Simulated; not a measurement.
# C6H7NO at 8 levels of theory: results, times and hardware

C6H7NO has 15 atoms, and is taken here with a charge of +1 and with spin multiplicity 2. A run at the CCSD(T)/def2-TZVPP level (346 basis functions) needed 2.0 min, on one NVIDIA H100 GPU and 2 threads of an AMD EPYC 7R13 (Zen 3).

Neighbour distances include: C–O 1.35 Å, C–N 1.33 Å, C–C 1.38 to 1.50 Å, O–H 0.96 Å. Single points, run with an electronic-structure code. Settings: unrestricted. Each one ran with one NVIDIA H100 GPU and 2 threads of an AMD EPYC 7R13 (Zen 3).

| Method | Basis | Energy (hartree) | Correlation energy (hartree) | Wall time | Notes |
| --- | --- | --- | --- | --- | --- |
| PBE-D4 | def2-TZVPP (346 functions) | −362.21385 | – | 21 s |  |
| r²SCAN-D4 | def2-TZVPP (346 functions) | −362.44341 | – | 17 s |  |
| B3LYP-D4 | def2-TZVPP (346 functions) | −362.66121 | – | 17 s |  |
| PBE0-D4 | def2-TZVPP (346 functions) | −362.22526 | – | 17 s |  |
| ωB97M-V | def2-TZVPP (346 functions) | −362.49647 | – | 22 s |  |
| B2PLYP | def2-TZVPP (346 functions) | −362.33495 | – | 15 s | 8 frozen orbitals |
| MP2 | def2-QZVPP (666 functions) | −361.86705 | −1.40753 | 14 s | 8 frozen orbitals |
| CCSD(T) | def2-TZVPP (346 functions) | −361.87570 | −1.43186 | 2.0 min | 8 frozen orbitals |

No ratio to PBE-D4/def2-TZVPP is drawn for the higher levels, because of different settings or searches for a lower state. The T1 diagnostic reaches 0.046, so coupled cluster is less dependable here than usual.

The CCSD(T)/def2-TZVPP run was launched with `dft run in.yaml --threads 2 --pin off --events-out ev --progress --plain --max-ram 32768MiB --backend cuda --devices 0, --max-vram 18GiB`.

Each time is the wall time of a single run on a shared host, where other jobs can slow it. Other jobs may have used the GPU too. The program was a development build of December 2026, and later builds may differ in speed. Unless noted, its times include a search for a lower state from other starts. The results hold for the settings shown, and need not be converged.
